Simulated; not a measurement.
CH3F2InSi: results and run times by method

CH3F2InSi has 8 atoms, and is taken here as neutral and with spin multiplicity 1. A run at the CCSD(T)/def2-TZVPP level (227 basis functions) needed 40 s, on 4 threads of an Intel Xeon 6975P-C (Granite Rapids). Every run below took under a minute.

Neighbour distances: In–C 2.33 Å, Si–C 1.89 Å, C–F 1.40 Å, Si–H 1.49 Å. Single points, run with an electronic-structure code. Settings: core potential. Hardware for each run: 4 threads of an Intel Xeon 6975P-C (Granite Rapids).

Method        Basis                       Energy (hartree)  Correlation energy (hartree)  HOMO–LUMO gap (eV)  Dipole (D)  Wall time  Notes
LDA           def2-TZVPP (227 functions)  −716.20048        –                             1.84                –           0.75 s
revPBE-D4     def2-TZVPP (227 functions)  −719.24646        –                             1.94                –           1.1 s
B97M-V        def2-TZVPP (227 functions)  −719.16225        –                             2.06                –           3.4 s
r²SCAN-D4     def2-TZVPP (227 functions)  −719.24835        –                             2.26                2.44        2.3 s      also forces
CAM-B3LYP-D4  def2-TZVPP (227 functions)  −719.23657        –                             5.70                –           2.0 s
HSE06-D4      def2-TZVPP (227 functions)  −718.93623        –                             2.91                –           1.8 s
PBE0-D4       def2-TZVPP (227 functions)  −718.95438        –                             3.65                –           1.6 s
PBE-QIDH      def2-TZVPP (227 functions)  −718.61980        –                             –                   –           3.4 s      12 frozen orbitals
MP2           def2-QZVPP (413 functions)  −718.04666        −1.31022                      –                   –           11 s       12 frozen orbitals
RPA@PBE       def2-TZVPP (227 functions)  −718.26402        −1.62588                      –                   –           3.0 s      12 frozen orbitals
CCSD(T)       def2-TZVPP (227 functions)  −717.82647        −1.11023                      –                   –           40 s       12 frozen orbitals

At the same numerical settings on the same kind of machine, PBE-QIDH/def2-TZVPP took about 3.1 times as long as revPBE-D4/def2-TZVPP, RPA@PBE/def2-TZVPP about 2.7 times and CCSD(T)/def2-TZVPP about 36 times. No ratio to revPBE-D4/def2-TZVPP is drawn for r²SCAN-D4/def2-TZVPP or MP2/def2-QZVPP, since the runs differ in settings.

The CCSD(T)/def2-TZVPP run was launched with:
    dft run in.yaml --threads 4 --pin off --events-out ev --progress --plain --max-ram 10444MiB

Times are wall-clock times, each measured once on a host shared with other jobs, which makes it rough. The program was a development build of December 2026, and later builds may differ in speed. Unless noted, its times include a search for a lower state from other starts. Results belong to these settings; their convergence is not shown here.
